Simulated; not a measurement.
# The cost of calculations on B2N2H6Cl2

B2N2H6Cl2 (SMILES [NH3+][BH2-][NH+]=[B-](Cl)Cl) has 12 atoms, and is taken here as neutral and with spin multiplicity 1. A run at the r²SCAN-D4/def2-SVP level (122 basis functions) took 1.6 s, on 2 threads of an Intel Xeon Platinum 8488C (Sapphire Rapids).

Neighbour distances: B–Cl 1.76 to 1.77 Å, B–N 1.36 to 1.62 Å, N–H 1.01 to 1.03 Å, B–H 1.19 Å. Single points, computed with an electronic-structure code. Each one ran with 2 threads of an Intel Xeon Platinum 8488C (Sapphire Rapids).

| Method | Basis | Energy (hartree) | HOMO–LUMO gap (eV) | Wall time | Notes |
| --- | --- | --- | --- | --- | --- |
| r²SCAN-D4 | def2-SVP (122 functions) | −1082.83548 | 6.23 | 1.6 s | no search from other starts |
| HF | STO-3G (44 functions) | −1069.08084 | – | 0.22 s |  |

No cost ratio is given, since the runs differ in settings.

The r²SCAN-D4/def2-SVP run was launched with `dft run input.yaml --threads 2 --pin off --max-ram 5220MiB --events-out events.jsonl --progress --plain --runs-dir runs`.

Times are wall-clock times, each measured once on a host shared with other jobs, which makes it rough. The program was a development build of December 2026, and later builds may differ in speed. Unless noted, its times include a search for a lower state from other starts. Results belong to these settings; their convergence is not shown here.
